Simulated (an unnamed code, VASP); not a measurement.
# How long does HSE06 take for Cd6Zn2Te8?

The system is an interface cell of composition Cd6Zn2Te8. A run at the HSE06 level (16 atoms, 4×3×1 k mesh) took 13 s in the unnamed code, on one NVIDIA GB200 GPU and 8 threads of an Arm Neoverse V2.

Cell: 16 atoms, edges of 4.589, 6.489 and 17.845 Å, angles of 90°. Single point with forces, populations and analysis of states, run with the unnamed code. Settings: plane waves to 420 eV with PAW; a 4×3×1 k mesh; no spin polarisation. HSE06 took 13 s on one NVIDIA GB200 GPU and 8 threads of an Arm Neoverse V2. Result: gap 1.56 eV, largest force 0.050 eV/Å.

The cell is the same as above. Single point with forces, stress and fields on a grid, run with VASP 6.6.1. Settings: plane waves to 400 eV with PAW (Cd, Te, Zn); a 6×4×2 k mesh; no spin polarisation. PBEsol result: gap 0.57 eV, largest force 0.007 eV/Å.

The HSE06 run was launched with `dft run in.yaml --threads 8 --pin off --max-ram 118750MiB --runs-dir r --events-out ev --progress --plain --backend cuda --devices 0, --max-vram 170GiB`.

Times are wall-clock times, each measured once on a host shared with other jobs, which makes it rough. Other jobs may have used the GPU too. The unnamed code was a development build of December 2026, and later builds may differ in speed. Gaps lie between the cell's highest filled and lowest empty level on the k mesh. The results hold for the settings shown, and need not be converged.
